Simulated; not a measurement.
# How long does CCSD(T) take for CH4KNO?

CH4KNO has 8 atoms, and is taken here as neutral and with spin multiplicity 1. A run at the CCSD(T)/def2-TZVP level (150 basis functions) took 45 s, on 2 threads of an Intel Xeon at 2.5 GHz (Skylake/Cascade Lake).

Neighbour distances include: K–O 2.34 Å, K–N 2.72 Å, K–C 2.97 Å, C–O 1.32 Å. Single points, computed with an electronic-structure code. Each run used 2 threads of an Intel Xeon at 2.5 GHz (Skylake/Cascade Lake).
- PBE0 (def2-TZVPD, 186 functions; also forces): 9.6 s; energy −770.14006 hartree, HOMO–LUMO gap 3.81 eV, dipole 7.17 D
- CCSD(T) (def2-TZVP, 150 functions; 8 frozen orbitals): 45 s; energy −769.58420 hartree, correlation energy −0.84903 hartree

No ratio is drawn from the two times, since the runs differ in settings.

Another geometry was used too. Neighbour distances include: K–O 2.15 Å, K–N 2.73 Å, K–C 2.82 Å, C–O 1.32 Å. Single point, computed with an electronic-structure code. Settings: def2-SVP (86 functions); no search from other starts. r²SCAN-D4 took 2.5 s on 2 threads of an Intel Xeon at 2.5 GHz (Skylake/Cascade Lake). Result: energy −770.08557 hartree.

The CCSD(T)/def2-TZVP run was launched with `dft run input.yaml --threads 2 --pin off --max-ram 4350MiB --events-out events.jsonl --progress --plain --runs-dir runs`.

Times are wall-clock times, each measured once on a shared host, where other jobs can slow it. The program was a development build of December 2026, and later builds may differ in speed. Unless noted, its times include a search for a lower state from other starts. The results hold for the settings shown, and need not be converged.
